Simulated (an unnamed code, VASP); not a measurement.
# Ir18: results and run times by method

The system is an interface cell of composition Ir18. A relaxation of the atoms and part of the cell at the r²SCAN+rVV10 level (18 atoms, 12×12×4 k mesh) needed 14 min in the unnamed code, on 4 threads of an Intel Xeon Platinum 8488C (Sapphire Rapids).

Starting cell: 18 atoms, edges of 3.834, 4.695 and 16.220 Å, angles of 90°, 90° and 114.1°. Relaxation of the atoms and part of the cell, run with the unnamed code. Further output: fields on a grid. Settings: plane waves to 500 eV with PAW (an earlier set); a 12×12×4 k mesh; no spin polarisation. r²SCAN+rVV10 took 14 min on 4 threads of an Intel Xeon Platinum 8488C (Sapphire Rapids). Result: no gap.

Another structure of this composition: 18 atoms, edges of 3.870, 4.740 and 16.379 Å, angles of 90°, 90° and 114.1°. Single point with forces and stress, run with VASP 6.6.1. Settings: plane waves to 400 eV with PAW (Ir); a 10×10×4 k mesh; no spin polarisation; PBE. Result: no gap, largest force 0.064 eV/Å.

The r²SCAN+rVV10 run was launched with `dft run input.yaml --threads 4 --pin off --max-ram 12288MiB --backend cpu --events-out ev --progress --plain --runs-dir out`.

Times are wall-clock times, each measured once on a shared host, where other jobs can slow it. The times of the unnamed code are those of a development build of December 2026. The results hold for the settings shown, and need not be converged.
